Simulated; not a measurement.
CH2OSSi at 6 levels of theory: results, times and hardware

CH2OSSi has 6 atoms, and is taken here as neutral and with spin multiplicity 1. A run at the CCSD(T)/def2-TZVPP level (174 basis functions) finished in 45 s, on 2 threads of an Intel Xeon Platinum 8259CL (Cascade Lake). Every run below took under a minute.

Neighbour distances include: Si–S 2.13 Å, S–O 1.65 Å, Si–C 1.65 Å, O–H 0.97 Å. Single points, run with an electronic-structure code. Settings: def2-TZVPP (174 functions). Each run used 2 threads of an Intel Xeon Platinum 8259CL (Cascade Lake).

Method     Energy (hartree)  Correlation energy (hartree)  HOMO–LUMO gap (eV)  Wall time  Notes
PBE-D4     −801.70989        –                             –                   2.8 s
r²SCAN-D4  −802.02812        –                             –                   4.9 s
B3LYP-D4   −802.18554        –                             –                   4.6 s
PBE0-D4    −801.75157        –                             3.06                4.2 s
ωB97M-V    −802.05886        –                             –                   12 s
CCSD(T)    −801.00918        −0.75063                      –                   45 s       12 frozen orbitals

At the same numerical settings on the same kind of machine, r²SCAN-D4 took about 1.7 times as long as PBE-D4, ωB97M-V about 4.3 times and CCSD(T) about 16 times.

The CCSD(T) run was launched with:
    dft run in.yaml --threads 2 --pin off --events-out ev --progress --plain --max-ram 4352MiB

Each time is the wall time of a single run on a host shared with other jobs, which makes it rough. The program was a development build of December 2026, and later builds may differ in speed. Unless noted, its times include a search for a lower state from other starts. Results belong to these settings; their convergence is not shown here.
